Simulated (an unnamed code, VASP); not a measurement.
# LiPdF3: results and run times by method

The system is a crystal of composition LiPdF3. A relaxation of cell and atoms at the r²SCAN+rVV10 level (10 atoms, 6×6×6 k mesh) took 2.1 h in VASP, with 1 MPI rank on an Intel Xeon (Emerald Rapids).

Starting cell: 10 atoms, space group I4/mcm, edges of 5.731 Å, angles of 120.3°, 120.3° and 89.4°, 13.24 Å³ per atom. Relaxation of cell and atoms, run with VASP 6.6.1. Settings: plane waves to 830 eV with PAW (F, Li_sv, Pd); a 6×6×6 k mesh; no spin polarisation. r²SCAN+rVV10 took 2.1 h with 1 MPI rank on an Intel Xeon (Emerald Rapids). Result: relaxed volume 13.23 Å³/atom, no gap.

The time of r²SCAN+rVV10 includes a first relaxation with PBE, which took 20 min.

Starting cell: 10 atoms, space group I4/mcm, edges of 5.453 Å, angles of 120.2°, 120.2° and 89.7°, 11.44 Å³ per atom. Relaxation of cell and atoms, computed with the unnamed code. Further output: fields on a grid. Settings: plane waves to 420 eV with PAW; a 6×6×6 k mesh; no spin polarisation. PBEsol result: relaxed volume 13.24 Å³/atom, no gap.

Each step of the r²SCAN+rVV10 run was launched with `mpirun -np 1 vasp_std > vasp.out`.

Times are wall-clock times, each measured once on a host shared with other jobs, which makes it rough. The results hold for the settings shown, and need not be converged.
